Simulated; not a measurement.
CH7NOSi: results and run times by method

CH7NOSi has 11 atoms, and is taken here as neutral and with spin multiplicity 1. A run at the CCSD(T)/def2-TZVPP level (233 basis functions) took 76 s, on 4 threads of an Arm Neoverse V1. Every run below took under five minutes.

Neighbour distances include: Si–O 1.65 Å, Si–N 1.70 Å, C–N 1.45 Å, Si–H 1.48 to 1.49 Å. The geometry need not be a minimum. Single points, run with an electronic-structure code. Each run used 4 threads of an Arm Neoverse V1.

Method     Basis                       Energy (hartree)  Correlation energy (hartree)  HOMO–LUMO gap (eV)  Wall time  Notes
LDA        def2-TZVPP (233 functions)  −459.38115        –                             –                   0.90 s
PBE-D4     def2-TZVPP (233 functions)  −461.58075        –                             –                   1.4 s
B97M-V     def2-TZVPP (233 functions)  −461.82880        –                             –                   7.0 s
r²SCAN-D4  def2-TZVPP (233 functions)  −461.81678        –                             –                   2.9 s
B3LYP-D4   def2-TZVPP (233 functions)  −461.97762        –                             –                   1.9 s
PBE0-D4    def2-TZVPP (233 functions)  −461.62298        –                             7.62                2.0 s
ωB97M-V    def2-TZVPP (233 functions)  −461.84162        –                             –                   6.0 s
PBE-QIDH   def2-TZVPP (233 functions)  −461.51406        –                             –                   3.9 s      8 frozen orbitals
MP2        def2-QZVPP (451 functions)  −461.17849        −0.81372                      –                   16 s       8 frozen orbitals
RPA@PBE    def2-TZVPP (233 functions)  −461.54763        −1.24978                      –                   3.6 s      8 frozen orbitals
CCSD(T)    def2-TZVPP (233 functions)  −461.16935        −0.82283                      –                   76 s       8 frozen orbitals

With matching settings and hardware, PBE-QIDH/def2-TZVPP took about 2.8 times as long as PBE-D4/def2-TZVPP, RPA@PBE/def2-TZVPP about 2.5 times and CCSD(T)/def2-TZVPP about 54 times. No ratio to PBE-D4/def2-TZVPP is drawn for MP2/def2-QZVPP, since the runs differ in settings.

The CCSD(T)/def2-TZVPP run was launched with:
    dft run in.yaml --threads 4 --pin off --events-out ev --progress --plain --max-ram 9574MiB

Each time is the wall time of a single run on a host shared with other jobs, which makes it rough. The program was a development build of December 2026, and later builds may differ in speed. Unless noted, its times include a search for a lower state from other starts. Results belong to these settings; their convergence is not shown here.
